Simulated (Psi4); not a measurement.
# Timings for C3H5Br: PBE, CCSD and more

C3H5Br (SMILES C=CCBr) has 9 atoms, and is taken here as neutral and with spin multiplicity 3, which need not be its ground state. A run at the CCSD/6-31G* level (84 basis functions) finished in 90 s in Psi4, on 1 thread of an Intel Xeon Platinum 8259CL (Cascade Lake). Every run below took under ten minutes.

Neighbour distances: C–Br 1.96 Å, C–C 1.33 to 1.48 Å, C–H 1.08 to 1.09 Å. Single points, run with Psi4 1.11. Settings: 6-31G* (84 functions); unrestricted.

| Method | Energy (hartree) | Correlation energy (hartree) | Dipole (D) | Wall time | Hardware | Notes |
| --- | --- | --- | --- | --- | --- | --- |
| PBE | −2690.43965 | – | 2.52 | 28 s | 1 thread, Intel Xeon 6975P-C (Granite Rapids) | also forces |
| r²SCAN | −2690.89884 | – | 2.78 | 2.4 min | 1 thread, Intel Xeon Platinum 8259CL (Cascade Lake) | also forces |
| HF | −2688.46623 | – | 2.62 | 6.9 s | 1 thread, Intel Xeon Platinum 8259CL (Cascade Lake) |  |
| HSE06 | −2690.54190 | – | 2.71 | 54 s | 1 thread, Intel Xeon 6975P-C (Granite Rapids) |  |
| PBE0 | −2690.55023 | – | 2.71 | 43 s | 1 thread, Intel Xeon Platinum 8259CL (Cascade Lake) |  |
| ωB97M-V | −2690.77288 | – | 2.65 | 7.0 min | 1 thread, AMD EPYC 7R43 (Zen 3) |  |
| B2PLYP | −2690.44288 | – | – | 51 s | 1 thread, AMD EPYC 7R43 (Zen 3) | 12 frozen orbitals; density fitting for correlation |
| MP2 | −2689.05257 | −0.58634 | – | 12 s | 1 thread, Intel Xeon Platinum 8259CL (Cascade Lake) | 12 frozen orbitals |
| MP3 | −2689.08153 | −0.61530 | – | 16 s | 1 thread, Intel Xeon Platinum 8259CL (Cascade Lake) | 12 frozen orbitals |
| CCSD | −2689.09325 | −0.62702 | – | 90 s | 1 thread, Intel Xeon Platinum 8259CL (Cascade Lake) | 12 frozen orbitals |

With matching settings and hardware, MP3 took about 1.3 times as long as MP2, and CCSD about 7.7 times. MP2 gives 94 % of the correlation energy of CCSD.

The CCSD run was launched with `psi4 calc.inp calc.out -n 1`.

Times are wall-clock times, each measured once on a host shared with other jobs, which makes it rough. The results hold for the settings shown, and need not be converged.
